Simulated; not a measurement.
# The cost of calculations on C2H6Al2Cl4

C2H6Al2Cl4 has 14 atoms, and is taken here with a charge of +1 and with spin multiplicity 2. A run at the PBE0-D4/def2-TZVP level (320 basis functions) needed 54 s, on 4 threads of an Arm Neoverse V1. Every run below took under a minute.

Neighbour distances: Al–Cl 2.12 Å, Al–Al 2.56 Å, Al–C 2.11 Å, C–H 1.11 to 1.12 Å. Single points, run with an electronic-structure code. Settings: def2-TZVP (320 functions); unrestricted; no search from other starts. Hardware for each run: 4 threads of an Arm Neoverse V1.

| Method | Energy (hartree) | Wall time | Notes |
| --- | --- | --- | --- |
| PBE-D4 | −2404.41751 | 17 s | started from an earlier run |
| PBE0-D4 | −2404.60442 | 54 s |  |
| r²SCANh-D4 | −2405.30766 | 46 s | started from an earlier run |

No ratio to PBE-D4 is drawn for PBE0-D4 or r²SCANh-D4, because of different settings or a start from an earlier run.

The PBE0-D4 run was launched with `dft run in.yaml --threads 4 --pin off --events-out ev --progress --plain --max-ram 4787MiB`.

Times are wall-clock times, each measured once on a shared host, where other jobs can slow it. The program was a development build of December 2026, and later builds may differ in speed. The results hold for the settings shown, and need not be converged.
